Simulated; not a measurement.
# What PBE and r²SCAN cost for GdNi4Al

The system is a crystal of composition GdNi4Al. A relaxation of cell and atoms at the r²SCAN level (6 atoms, 8×8×8 k mesh) took 2.1 min, on 8 threads of an Arm Neoverse V2.

Starting cell: 6 atoms, space group Cmmm, edges of 4.899, 4.899 and 3.999 Å, angles of 90°, 90° and 118.4°, 14.07 Å³ per atom. Relaxations of cell and atoms, run with an electronic-structure code. Further output: populations and fields on a grid. Settings: an 8×8×8 k mesh; spin-polarised.

| Method | Basis | Relaxed volume (Å³/atom) | Gap (eV) | Net moment (μB) | Wall time | Hardware |
| --- | --- | --- | --- | --- | --- | --- |
| PBE | PAW, 420 eV | 14.35 | none | 7.10 | 58 s | 8 threads, Arm Neoverse V2 |
| PBEsol | PAW, 420 eV | 13.72 | none | 7.12 | 79 s | 8 threads, Arm Neoverse V1 |
| r²SCAN | PAW, 500 eV | 13.95 | none | 7.13 | 2.1 min | 8 threads, Arm Neoverse V2 |

No ratio to PBE is drawn for r²SCAN, since the runs differ in settings.

The r²SCAN run was launched with `dft run input.yaml --threads 8 --pin off --max-ram 14336MiB --backend cpu --events-out ev --progress --plain --runs-dir out`.

Each time is the wall time of a single run on a host shared with other jobs, which makes it rough. The program was a development build of December 2026, and later builds may differ in speed. Some runs may not have reached the lowest state. Results belong to these settings; their convergence is not shown here.
